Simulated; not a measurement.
# The cost of calculations on GeHO

GeHO has 3 atoms, and is taken here as neutral and with spin multiplicity 4, which need not be its ground state. A run at the CCSDTQ/cc-pVDZ level (46 basis functions) needed 63 s, on one NVIDIA H100 GPU and 2 threads of an AMD EPYC 7R13 (Zen 3). Every run below took under five minutes.

Neighbour distances: Ge–O 1.79 Å, O–H 0.96 Å. Single points, run with an electronic-structure code. Settings: unrestricted.

| Method | Basis | Energy (hartree) | Correlation energy (hartree) | Wall time | Hardware | Notes |
| --- | --- | --- | --- | --- | --- | --- |
| PBE | cc-pVDZ (46 functions) | −2152.24521 | – | 1.6 s | 1 thread, AMD EPYC 7R13 (Zen 3) |  |
| B97M-V | cc-pVDZ (46 functions) | −2152.21605 | – | 6.0 s | 1 thread, AMD EPYC 7R13 (Zen 3) |  |
| r²SCAN | cc-pVDZ (46 functions) | −2152.59629 | – | 4.3 s | 1 thread, AMD EPYC 7R13 (Zen 3) |  |
| HF | cc-pVDZ (46 functions) | −2150.67213 | – | 0.59 s | 1 thread, AMD EPYC 7R13 (Zen 3) |  |
| B3LYP | cc-pVDZ (46 functions) | −2152.67967 | – | 1.3 s | 1 thread, AMD EPYC 7R13 (Zen 3) |  |
| PBE0 | cc-pVDZ (46 functions) | −2152.29931 | – | 1.3 s | 1 thread, AMD EPYC 7R13 (Zen 3) |  |
| ωB97M-V | cc-pVDZ (46 functions) | −2152.49913 | – | 4.7 s | 1 thread, AMD EPYC 7R13 (Zen 3) |  |
| B2PLYP | cc-pVDZ (46 functions) | −2152.15860 | – | 1.5 s | 1 thread, AMD EPYC 7R13 (Zen 3) | 15 frozen orbitals |
| RPA@PBE | cc-pVDZ (46 functions) | −2151.01847 | −0.37992 | 2.5 s | 1 thread, AMD EPYC 7R13 (Zen 3) | 15 frozen orbitals |
| CCSD(T) | cc-pVDZ (46 functions) | −2150.91895 | −0.24682 | 3.1 s | 1 thread, AMD EPYC 7R13 (Zen 3) | 15 frozen orbitals |
| CCSD(T) | cc-pVTZ (87 functions) | −2151.08999 | −0.31329 | 27 s | 1 thread, AMD EPYC 7R13 (Zen 3) | 15 frozen orbitals; also forces |
| CCSDT(Q) | cc-pVDZ (46 functions) | −2150.92039 | −0.24825 | 14 s | 1 thread, AMD EPYC 7R13 (Zen 3) | 15 frozen orbitals |
| CCSDTQ | cc-pVDZ (46 functions) | −2150.92026 | −0.24813 | 63 s | 1 × NVIDIA H100 + 2 threads, AMD EPYC 7R13 (Zen 3) | 15 frozen orbitals |

No ratio to PBE/cc-pVDZ is drawn for the higher levels, because of different hardware or settings or searches for a lower state. CCSDTQ/cc-pVDZ lies 1.31 millihartree below CCSD(T)/cc-pVDZ.

The CCSDTQ/cc-pVDZ run was launched with `dft run in.yaml --threads 2 --pin off --events-out ev --progress --plain --max-ram 16896MiB --backend cuda --devices 0, --max-vram 18GiB`.

Each time is the wall time of a single run on a shared host, where other jobs can slow it. Other jobs may have used the GPU too. The times of the program are those of a development build of December 2026. Unless noted, its times include a search for a lower state from other starts. The results hold for the settings shown, and need not be converged.
